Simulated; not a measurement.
# The cost of calculations on AlBH6

AlBH6 has 8 atoms, and is taken here with a charge of +1 and with spin multiplicity 2. A run at the CCSD(T)/def2-TZVPP level (157 basis functions) took 6.5 s, on 4 threads of an AMD EPYC 9R45 (Zen 5), building on an earlier run. Every run below took under ten seconds.

Neighbour distances: Al–B 2.16 Å, Al–H 1.57 to 1.75 Å, B–H 1.19 to 1.28 Å. Single points, run with an electronic-structure code. Settings: unrestricted. Each run used 4 threads of an AMD EPYC 9R45 (Zen 5).

| Method | Basis | Energy (hartree) | Correlation energy (hartree) | Wall time | Notes |
| --- | --- | --- | --- | --- | --- |
| PBE-D4 | def2-TZVP (104 functions) | −270.29136 | – | 0.40 s | no search from other starts; started from an earlier run |
| r²SCAN-D4 | def2-TZVP (104 functions) | −270.43202 | – | 0.75 s | no search from other starts; started from an earlier run |
| PBE0-D4 | def2-TZVP (104 functions) | −270.31472 | – | 0.55 s |  |
| CCSD(T) | def2-TZVPP (157 functions) | −269.94079 | −0.25998 | 6.5 s | 6 frozen orbitals; no search from other starts; started from an earlier run |

No ratio to PBE-D4/def2-TZVP is drawn for r²SCAN-D4/def2-TZVP, PBE0-D4/def2-TZVP or CCSD(T)/def2-TZVPP, because of different settings or a start from an earlier run. The T1 diagnostic reaches 0.046, so coupled cluster is less dependable here than usual.

The CCSD(T)/def2-TZVPP run was launched with `dft run in.yaml --threads 4 --pin off --events-out ev --progress --plain --max-ram 3916MiB`.

Each time is the wall time of a single run on a host shared with other jobs, which makes it rough. The times of the program are those of a development build of December 2026. Unless noted, its times include a search for a lower state from other starts. The results hold for the settings shown, and need not be converged.
